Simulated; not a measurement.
# GaSiH2BrClF at 2 levels of theory: results, times and hardware

GaSiH2BrClF (SMILES [F][Ga]([Br])[SiH2]Cl) has 7 atoms, and is taken here as neutral and with spin multiplicity 1. A run at the r²SCAN-D4/def2-SVP level (124 basis functions) needed 1.4 s, on 2 threads of an Intel Xeon 6975P-C (Granite Rapids). Every run below took under ten seconds.

Neighbour distances include: Ga–Br 2.32 Å, Ga–Si 2.41 Å, Ga–F 1.79 Å, Si–Cl 2.01 Å. Single points, computed with an electronic-structure code. Each run used 2 threads of an Intel Xeon 6975P-C (Granite Rapids).

| Method | Basis | Energy (hartree) | HOMO–LUMO gap (eV) | Wall time | Notes |
| --- | --- | --- | --- | --- | --- |
| r²SCAN-D4 | def2-SVP (124 functions) | −5348.91755 | 4.73 | 1.4 s | no search from other starts |
| HF | STO-3G (61 functions) | −5285.06137 | – | 0.44 s |  |

No cost ratio is given, since the runs differ in settings.

The r²SCAN-D4/def2-SVP run was launched with `dft run input.yaml --threads 2 --pin off --max-ram 4350MiB --events-out events.jsonl --progress --plain --runs-dir runs`.

Each time is the wall time of a single run on a shared host, where other jobs can slow it. The times of the program are those of a development build of December 2026. Unless noted, its times include a search for a lower state from other starts. The results hold for the settings shown, and need not be converged.
